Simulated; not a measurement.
# What PBE and MP2 cost for Cu4Al6

Cu4Al6 has 10 atoms, and is taken here as neutral and with spin multiplicity 1. A run at the MP2/def2-SVP level (232 basis functions) took 16 s, on 4 threads of an Intel Xeon Platinum 8488C (Sapphire Rapids), building on an earlier run.

Neighbour distances: Cu–Cu 2.42 to 2.43 Å, Cu–Al 2.39 to 2.60 Å, Al–Al 2.53 to 2.97 Å. Single points, computed with an electronic-structure code. Settings: no search from other starts; started from an earlier run. Each run used 4 threads of an Intel Xeon Platinum 8488C (Sapphire Rapids).

| Method | Basis | Energy (hartree) | Correlation energy (hartree) | HOMO–LUMO gap (eV) | Dipole (D) | Wall time | Notes |
| --- | --- | --- | --- | --- | --- | --- | --- |
| PBE-D4 | def2-TZVP (402 functions) | −8015.25661 | – | 0.81 | 1.46 | 13 s | also forces |
| r²SCAN-D4 | def2-TZVP (402 functions) | −8016.77048 | – | 0.88 | – | 24 s |  |
| HF | def2-TZVP (402 functions) | −8007.21808 | – | 5.30 | – | 42 s |  |
| PBE0-D4 | def2-TZVP (402 functions) | −8015.30477 | – | 1.91 | – | 39 s |  |
| MP2 | def2-SVP (232 functions) | −8007.68023 | −1.86923 | – | – | 16 s | 66 frozen orbitals |

No ratio to PBE-D4/def2-TZVP is drawn for r²SCAN-D4/def2-TZVP, PBE0-D4/def2-TZVP or MP2/def2-SVP, since the runs differ in settings.

The MP2/def2-SVP run was launched with `dft run in.yaml --threads 4 --pin off --events-out ev --progress --plain --max-ram 9574MiB`.

Each time is the wall time of a single run on a host shared with other jobs, which makes it rough. The program was a development build of December 2026, and later builds may differ in speed. Results belong to these settings; their convergence is not shown here.
